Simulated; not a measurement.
# How long does CCSD(T) take for C6H10FN?

C6H10FN (SMILES FC1CC2CCC1N2) has 18 atoms, and is taken here as neutral and with spin multiplicity 1. A run at the CCSD(T)/def2-SVP level (162 basis functions) needed 68 s, on 4 threads of an Arm Neoverse V1. Every run below took under five minutes.

Neighbour distances include: C–F 1.39 Å, C–N 1.47 to 1.48 Å, C–C 1.54 to 1.56 Å, N–H 1.02 Å. Single points, run with an electronic-structure code. Hardware for each run: 4 threads of an Arm Neoverse V1.
- MP2 (def2-TZVPP, 388 functions; 8 frozen orbitals): 14 s; energy −388.51430 hartree, correlation energy −1.46518 hartree
- CCSD(T) (def2-SVP, 162 functions; 8 frozen orbitals): 68 s; energy −387.89675 hartree, correlation energy −1.28694 hartree

No ratio is drawn from the two times, since the runs differ in settings.

Another geometry was used too. Neighbour distances include: C–F 1.38 Å, C–N 1.46 Å, C–C 1.53 to 1.54 Å, N–H 1.02 Å. Single point, computed with an electronic-structure code. Settings: def2-SVP (162 functions); no search from other starts. r²SCAN-D4 took 2.5 s on 4 threads of an Arm Neoverse V1. Result: energy −388.73804 hartree.

The CCSD(T)/def2-SVP run was launched with `dft run input.yaml --threads 4 --pin off --max-ram 7830MiB --events-out events.jsonl --progress --plain --runs-dir runs`.

Each time is the wall time of a single run on a shared host, where other jobs can slow it. The times of the program are those of a development build of December 2026. Unless noted, its times include a search for a lower state from other starts. Results belong to these settings; their convergence is not shown here.
